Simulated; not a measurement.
# The cost of calculations on TiH3S3Cl

TiH3S3Cl has 8 atoms, and is taken here as neutral and with spin multiplicity 1. A run at the CCSD(T)/def2-SVP level (118 basis functions) needed 18 s, on 2 threads of an Intel Xeon Platinum 8488C (Sapphire Rapids). Every run below took under a minute.

Neighbour distances: Ti–Cl 2.55 Å, Ti–S 2.04 to 2.28 Å, Cl–H 1.30 Å, S–H 1.36 Å. Single points, run with an electronic-structure code. Each one ran with 2 threads of an Intel Xeon Platinum 8488C (Sapphire Rapids).
- MP2 (def2-TZVPP, 274 functions; 25 frozen orbitals): 18 s; energy −2503.61204 hartree, correlation energy −1.21950 hartree
- CCSD(T) (def2-SVP, 118 functions; 25 frozen orbitals): 18 s; energy −2502.66536 hartree, correlation energy −0.96922 hartree

No cost ratio is given, since the runs differ in settings.

Another geometry was used too. Neighbour distances: Ti–Cl 2.45 Å, Ti–S 2.13 to 2.30 Å, Cl–H 1.28 Å, S–H 1.34 Å. Single point, run with an electronic-structure code. Settings: def2-SVP (118 functions); no search from other starts. r²SCAN-D4 took 2.1 s on 2 threads of an Intel Xeon Platinum 8488C (Sapphire Rapids). Result: energy −2505.43060 hartree, HOMO–LUMO gap 2.69 eV.

The CCSD(T)/def2-SVP run was launched with `dft run input.yaml --threads 2 --pin off --max-ram 5220MiB --events-out events.jsonl --progress --plain --runs-dir runs`.

Times are wall-clock times, each measured once on a shared host, where other jobs can slow it. The times of the program are those of a development build of December 2026. Unless noted, its times include a search for a lower state from other starts. Results belong to these settings; their convergence is not shown here.
